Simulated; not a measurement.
Timings for MgHO: PBE, CCSD(T) and more

MgHO has 3 atoms, and is taken here as neutral and with spin multiplicity 2. A run at the CCSD(T)/def2-QZVPP level (150 basis functions) finished in 10 s, on 4 threads of an Arm Neoverse V1. Every run below took under five minutes.

Neighbour distances: Mg–O 1.77 Å, O–H 0.95 Å. The geometry need not be a minimum. Single points, run with an electronic-structure code.

Method          Basis                       Energy (hartree)  Correlation energy (hartree)  Dipole (D)  Wall time  Hardware                                             Notes
PBE             6-31G (24 functions)        −275.66567        –                             –           0.72 s     1 thread, Arm Neoverse V1                            unrestricted
B97M-V          6-31G (24 functions)        −275.80226        –                             –           3.3 s      1 thread, Arm Neoverse V1                            unrestricted
r²SCAN          6-31G (24 functions)        −275.81103        –                             0.37        2.0 s      1 thread, Arm Neoverse V1                            unrestricted; also forces
HF              6-31G (24 functions)        −275.04238        –                             –           0.72 s     1 thread, Arm Neoverse V1                            unrestricted
B3LYP           6-31G (24 functions)        −275.89301        –                             –           0.96 s     1 thread, Arm Neoverse V1                            unrestricted
r²SCANh         6-31G (24 functions)        −275.80410        –                             –           1.9 s      1 thread, Arm Neoverse V1                            unrestricted
ωB97M-V         6-31G (24 functions)        −275.83146        –                             0.70        5.5 s      1 thread, Arm Neoverse V1                            unrestricted; also forces
B2PLYP          6-31G (24 functions)        −275.67231        –                             –           1.3 s      1 thread, Arm Neoverse V1                            6 frozen orbitals; unrestricted
MP2             6-31G (24 functions)        −275.17997        −0.13780                      –           0.24 s     1 thread, Arm Neoverse V1                            no frozen orbitals; restricted open-shell
RPA@PBE         6-31G (24 functions)        −275.23612        −0.21091                      –           0.90 s     1 thread, Arm Neoverse V1                            6 frozen orbitals; unrestricted
SC-NEVPT2(3,3)  6-31G (24 functions)        −275.17810        –                             –           0.51 s     1 thread, Arm Neoverse V1                            frozen core; restricted open-shell
CCSD(T)         6-31G (24 functions)        −275.18193        −0.13955                      –           0.75 s     1 thread, Arm Neoverse V1                            6 frozen orbitals; unrestricted; also forces
CCSD(T)         def2-QZVPP (150 functions)  −275.42924        −0.30173                      –           10 s       4 threads, Arm Neoverse V1                           6 frozen orbitals; unrestricted
CCSDT           6-31G (24 functions)        −275.18596        −0.14383                      –           7.0 s      1 thread, Intel Xeon Platinum 8259CL (Cascade Lake)  no frozen orbitals; restricted open-shell; density fitting
CCSDT(Q)        6-31G (24 functions)        −275.18276        −0.14038                      –           3.2 s      1 thread, Arm Neoverse V1                            6 frozen orbitals; unrestricted
CCSDTQ          6-31G (24 functions)        −275.18265        −0.14047                      –           35 s       1 thread, Arm Neoverse V1                            6 frozen orbitals; restricted open-shell
full CI         6-31G (24 functions)        −275.18264        –                             –           68 s       1 thread, Arm Neoverse V1                            6 frozen orbitals; restricted open-shell

No ratio to PBE/6-31G is drawn for the higher levels, because of different hardware or settings or searches for a lower state. CCSDT(Q)/6-31G lies 0.83 millihartree below CCSD(T)/6-31G.

The CCSD(T)/def2-QZVPP run was launched with:
    dft run in.yaml --threads 4 --pin off --events-out ev --progress --plain --max-ram 9574MiB

Times are wall-clock times, each measured once on a shared host, where other jobs can slow it. The times of the program are those of a development build of December 2026. Unless noted, its times include a search for a lower state from other starts. Results belong to these settings; their convergence is not shown here.
